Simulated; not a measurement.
GaBSnSiH4 at 2 levels of theory: results, times and hardware

GaBSnSiH4 has 8 atoms, and is taken here as neutral and with spin multiplicity 3, which need not be its ground state. A run at the PBE0/def2-TZVPD level (226 basis functions) finished in 18 s, on 2 threads of an Intel Xeon 6975P-C (Granite Rapids). Every run below took under a minute.

Neighbour distances include: Ga–Sn 2.70 Å, Sn–Si 2.84 Å, B–Sn 2.33 Å, Ga–Si 2.34 Å. Single point, computed with an electronic-structure code. Settings: def2-TZVPD (226 functions); unrestricted; core potential. PBE0 took 18 s on 2 threads of an Intel Xeon 6975P-C (Granite Rapids). Result: energy −2455.43465 hartree.

Another geometry was used too. Neighbour distances include: Ga–Sn 2.68 Å, Sn–Si 2.84 Å, B–Sn 2.33 Å, Ga–Si 2.34 Å. Single point, computed with an electronic-structure code. Settings: def2-SVP (110 functions); unrestricted; no search from other starts; core potential. r²SCAN-D4 took 2.8 s on 2 threads of an Intel Xeon 6975P-C (Granite Rapids). Result: energy −2455.49079 hartree.

The PBE0/def2-TZVPD run was launched with:
    dft run input.yaml --threads 2 --pin off --max-ram 4350MiB --events-out events.jsonl --progress --plain --runs-dir runs

Each time is the wall time of a single run on a host shared with other jobs, which makes it rough. The program was a development build of December 2026, and later builds may differ in speed. Unless noted, its times include a search for a lower state from other starts. The results hold for the settings shown, and need not be converged.
